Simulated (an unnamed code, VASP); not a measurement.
# KTiI5 at 2 levels of theory: results, times and hardware

The system is a crystal of composition KTiI5. A relaxation of cell and atoms at the r²SCAN+rVV10 level (7 atoms, 6×6×2 k mesh) took 83 s in the unnamed code, on 4 threads of an Arm Neoverse V1.

Starting cell: 7 atoms, space group P4/mmm, edges of 4.915, 4.915 and 9.981 Å, angles of 90°, 34.44 Å³ per atom. Relaxation of cell and atoms, run with the unnamed code. Settings: plane waves to 500 eV with PAW; a 6×6×2 k mesh; no spin polarisation. r²SCAN+rVV10 took 83 s on 4 threads of an Arm Neoverse V1. Result: relaxed volume 35.32 Å³/atom, no gap.

The cell is the same as at the start above. Single point with forces and stress, computed with VASP 6.6.1. Settings: plane waves to 500 eV with PAW (I, K_sv, Ti_sv); a 4×4×2 k mesh; no spin polarisation; PBEsol. Result: no gap, pressure 0.1 GPa, largest force 0.008 eV/Å.

The r²SCAN+rVV10 run was launched with `dft run input.yaml --threads 4 --pin off --max-ram 4608MiB --backend cpu --events-out ev --progress --plain --runs-dir out`.

Times are wall-clock times, each measured once on a shared host, where other jobs can slow it. The times of the unnamed code are those of a development build of December 2026. The results hold for the settings shown, and need not be converged.
